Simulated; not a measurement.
# Timings for C3H10NV: MP2 and CCSD(T)

C3H10NV has 15 atoms, and is taken here as neutral and with spin multiplicity 3, which need not be its ground state. A run at the CCSD(T)/def2-SVP level (137 basis functions) took 1.8 min, on 2 threads of an Intel Xeon 6975P-C (Granite Rapids). Every run below took under five minutes.

Neighbour distances include: V–N 1.83 Å, V–C 2.03 to 2.73 Å, C–N 1.43 to 1.44 Å, V–H 1.68 Å. Single points, computed with an electronic-structure code. Settings: unrestricted. Hardware for each run: 2 threads of an Intel Xeon 6975P-C (Granite Rapids).

| Method | Basis | Energy (hartree) | Correlation energy (hartree) | Wall time | Notes |
| --- | --- | --- | --- | --- | --- |
| MP2 | def2-TZVPP (328 functions) | −1117.95857 | −1.19080 | 87 s | 9 frozen orbitals |
| CCSD(T) | def2-SVP (137 functions) | −1117.44477 | −0.99863 | 1.8 min | 9 frozen orbitals |

No cost ratio is given, since the runs differ in settings.

The CCSD(T)/def2-SVP run was launched with `dft run input.yaml --threads 2 --pin off --max-ram 6090MiB --events-out events.jsonl --progress --plain --runs-dir runs`.

Each time is the wall time of a single run on a host shared with other jobs, which makes it rough. The program was a development build of December 2026, and later builds may differ in speed. Unless noted, its times include a search for a lower state from other starts. Results belong to these settings; their convergence is not shown here.
